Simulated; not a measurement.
Timings for C2H2Si: HF and r²SCAN

C2H2Si (SMILES C=C=[Si]) has 5 atoms, and is taken here as neutral and with spin multiplicity 3, which need not be its ground state. A run at the r²SCAN-D4/def2-SVP level (56 basis functions) finished in 1.4 s, on 1 thread of an Intel Xeon Platinum 8488C (Sapphire Rapids). Every run below took under ten seconds.

Neighbour distances: Si–C 1.79 Å, C–C 1.32 Å, C–H 1.08 to 1.09 Å. Single points, run with an electronic-structure code. Settings: unrestricted. Each one ran with 1 thread of an Intel Xeon Platinum 8488C (Sapphire Rapids).

Method     Basis                    Energy (hartree)  Wall time  Notes
r²SCAN-D4  def2-SVP (56 functions)  −366.51916        1.4 s      no search from other starts
HF         STO-3G (21 functions)    −361.38707        0.14 s

No cost ratio is given, since the runs differ in settings. ⟨S²⟩ of the unrestricted determinant reaches 2.19, against 2.00 for a pure spin state.

The r²SCAN-D4/def2-SVP run was launched with:
    dft run input.yaml --threads 1 --pin off --max-ram 2610MiB --events-out events.jsonl --progress --plain --runs-dir runs

Each time is the wall time of a single run on a host shared with other jobs, which makes it rough. The program was a development build of December 2026, and later builds may differ in speed. Unless noted, its times include a search for a lower state from other starts. Results belong to these settings; their convergence is not shown here.
